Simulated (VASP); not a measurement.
# What PBEsol and r²SCAN cost for Tc3Rh

The system is a crystal of composition Tc3Rh. A relaxation of cell and atoms at the r²SCAN level (4 atoms, 7×7×7 k mesh) took 6.1 min in VASP, with 1 MPI rank on an AMD EPYC (Zen 5).

Starting cell: 4 atoms, space group Pm-3m, edges of 3.830 Å, angles of 90°, 14.04 Å³ per atom. Relaxation of cell and atoms, run with VASP 6.6.1. Settings: plane waves to 550 eV with PAW (Rh_pv, Tc_pv); a 7×7×7 k mesh; no spin polarisation. r²SCAN took 6.1 min with 1 MPI rank on an AMD EPYC (Zen 5). Result: relaxed volume 14.07 Å³/atom, no gap.

The time of r²SCAN includes a first relaxation with PBE, which took 94 s.

Starting cell: 4 atoms, space group Pm-3m, edges of 3.837 Å, angles of 90°, 14.13 Å³ per atom. Relaxation of cell and atoms, computed with VASP 6.6.1. Settings: plane waves to 600 eV with PAW (Rh_pv, Tc_pv); a 7×7×7 k mesh; no spin polarisation. PBEsol took 2.4 min with 1 MPI rank on an Intel Xeon Platinum 8259CL (Cascade Lake). Result: relaxed volume 13.83 Å³/atom, no gap.

Each step of the r²SCAN run was launched with `mpirun -np 1 vasp_std > vasp.out`.

Each time is the wall time of a single run on a host shared with other jobs, which makes it rough. The results hold for the settings shown, and need not be converged.
